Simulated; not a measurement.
How long does r²SCAN take for BSiPH3?

BSiPH3 (SMILES [SiH3]B=[P]) has 6 atoms, and is taken here as neutral and with spin multiplicity 2. A run at the r²SCAN-D4/def2-SVP level (65 basis functions) needed 9.0 s, on 1 thread of an Intel Xeon at 2.5 GHz (Skylake/Cascade Lake). Every run below took under ten seconds.

Neighbour distances: B–P 1.71 Å, B–Si 1.94 Å, Si–H 1.47 Å. Single points, run with an electronic-structure code. Settings: unrestricted. Hardware for each run: 1 thread of an Intel Xeon at 2.5 GHz (Skylake/Cascade Lake).

Method     Basis                    Energy (hartree)  Wall time  Notes
r²SCAN-D4  def2-SVP (65 functions)  −657.11623        9.0 s      no search from other starts
HF         STO-3G (26 functions)    −648.54449        2.9 s

No ratio is drawn from the two times, since the runs differ in settings. ⟨S²⟩ of the unrestricted determinant reaches 1.21, against 0.75 for a pure spin state.

The r²SCAN-D4/def2-SVP run was launched with:
    dft run input.yaml --threads 1 --pin off --max-ram 2610MiB --events-out events.jsonl --progress --plain --runs-dir runs

Each time is the wall time of a single run on a host shared with other jobs, which makes it rough. The program was a development build of December 2026, and later builds may differ in speed. Unless noted, its times include a search for a lower state from other starts. The results hold for the settings shown, and need not be converged.
